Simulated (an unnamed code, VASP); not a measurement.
How long does r²SCAN take for RbTmF3?

The system is a crystal of composition RbTmF3. A run at the r²SCAN level (5 atoms, 5×5×5 k mesh) needed 9.5 min in the unnamed code, on 1 thread of an Arm Neoverse V1, building on an earlier run.

Starting cell: 5 atoms, space group Pm-3m, edges of 4.602 Å, angles of 90°, 19.49 Å³ per atom. Relaxation of cell and atoms, computed with VASP 6.6.1. Further output: populations. Settings: plane waves to 600 eV with PAW (F, Rb_sv, Tm); a 4×4×4 k mesh; spin-polarised; revPBE+U (U = 2.29 eV on Tm). Result: relaxed volume 20.74 Å³/atom, no gap, net moment 1.16 μB.

Another cell: 5 atoms, space group Pm-3m, edges of 4.605 Å, angles of 90°, 19.53 Å³ per atom. Single point with forces, stress, bands on a path, DOS, Bader charges, populations and fields on a grid, run with the unnamed code. Settings: plane waves to 500 eV with PAW; a 5×5×5 k mesh; spin-polarised; symmetry off; started from an earlier run. r²SCAN took 9.5 min on 1 thread of an Arm Neoverse V1. Result: no gap, pressure −1.4 GPa, net moment 1.30 μB.

The r²SCAN run was launched with:
    dft run input.yaml --threads 1 --pin off --max-ram 2560MiB --backend cpu --events-out ev --progress --plain --runs-dir out

Times are wall-clock times, each measured once on a host shared with other jobs, which makes it rough. The times of the unnamed code are those of a development build of December 2026. Some runs may not have reached the lowest state. The results hold for the settings shown, and need not be converged.
